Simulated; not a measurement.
# The cost of calculations on Mo27H2O

The system is a slab of composition Mo27H2O. A run at the r²SCAN+rVV10 level (30 atoms, 3×3×1 k mesh) took 2.0 min, on 8 threads of an AMD EPYC 7R43 (Zen 3). Every run below took under five minutes.

Cell: 30 atoms, edges of 9.450, 8.184 and 20.955 Å, angles of 90°, 90° and 54.7°. Single points with forces, run with an electronic-structure code. Settings: a 3×3×1 k mesh; no spin polarisation. Each run used 8 threads of an AMD EPYC 7R43 (Zen 3).

| Method | Basis | Gap (eV) | Largest force (eV/Å) | Wall time |
| --- | --- | --- | --- | --- |
| PBEsol | PAW, 420 eV | none | 0.927 | 31 s |
| RPBE | PAW, 420 eV | none | 0.981 | 46 s |
| r²SCAN+rVV10 | PAW, 500 eV | none | 0.989 | 2.0 min |

No ratio to PBEsol is drawn for r²SCAN+rVV10, since the runs differ in settings. The forces show that the atoms are well away from equilibrium.

The r²SCAN+rVV10 run was launched with `dft run input.yaml --threads 8 --pin off --max-ram 15360MiB --backend cpu --events-out ev --progress --plain --runs-dir out`.

Times are wall-clock times, each measured once on a shared host, where other jobs can slow it. The times of the program are those of a development build of December 2026. The results hold for the settings shown, and need not be converged.
